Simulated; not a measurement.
# Timings for C2H6AlFSi: PBE, CCSD(T) and more

C2H6AlFSi (SMILES C=C(F)[SiH2][AlH2]) has 11 atoms, and is taken here as neutral and with spin multiplicity 1. A run at the CCSD(T)/def2-TZVPP level (261 basis functions) finished in 2.1 min, on 4 threads of an Arm Neoverse V1.

Neighbour distances include: Al–Si 2.46 Å, Si–C 1.88 Å, C–F 1.35 Å, C–C 1.33 Å. Single points, run with an electronic-structure code. Each run used 4 threads of an Arm Neoverse V1.

| Method | Basis | Energy (hartree) | Correlation energy (hartree) | HOMO–LUMO gap (eV) | Dipole (D) | Wall time | Notes |
| --- | --- | --- | --- | --- | --- | --- | --- |
| PBE-D4 | def2-TZVPP (261 functions) | −711.13736 | – | 3.50 | 1.40 | 2.7 s | also forces |
| r²SCAN-D4 | def2-TZVPP (261 functions) | −711.47778 | – | 3.98 | 1.49 | 5.0 s | also forces |
| B3LYP-D4 | def2-TZVPP (261 functions) | −711.68844 | – | 5.04 | 1.61 | 4.8 s | also forces |
| PBE0-D4 | def2-TZVPP (261 functions) | −711.19704 | – | 5.46 | – | 3.2 s |  |
| ωB97X-V | def2-TZVPP (261 functions) | −711.48024 | – | 9.70 | – | 8.5 s |  |
| B2PLYP | def2-TZVPP (261 functions) | −711.25501 | – | – | – | 6.0 s | 13 frozen orbitals |
| MP2 | def2-QZVPP (491 functions) | −710.41106 | −0.82765 | – | – | 22 s | 13 frozen orbitals |
| CCSD(T) | def2-TZVPP (261 functions) | −710.41131 | −0.85166 | – | – | 2.1 min | 13 frozen orbitals |

With matching settings and hardware, r²SCAN-D4/def2-TZVPP took about 1.9 times as long as PBE-D4/def2-TZVPP, and B3LYP-D4/def2-TZVPP about 1.8 times. No ratio to PBE-D4/def2-TZVPP is drawn for the other higher levels, since the runs differ in settings.

The CCSD(T)/def2-TZVPP run was launched with `dft run in.yaml --threads 4 --pin off --events-out ev --progress --plain --max-ram 10444MiB`.

Times are wall-clock times, each measured once on a host shared with other jobs, which makes it rough. The program was a development build of December 2026, and later builds may differ in speed. Unless noted, its times include a search for a lower state from other starts. The results hold for the settings shown, and need not be converged.
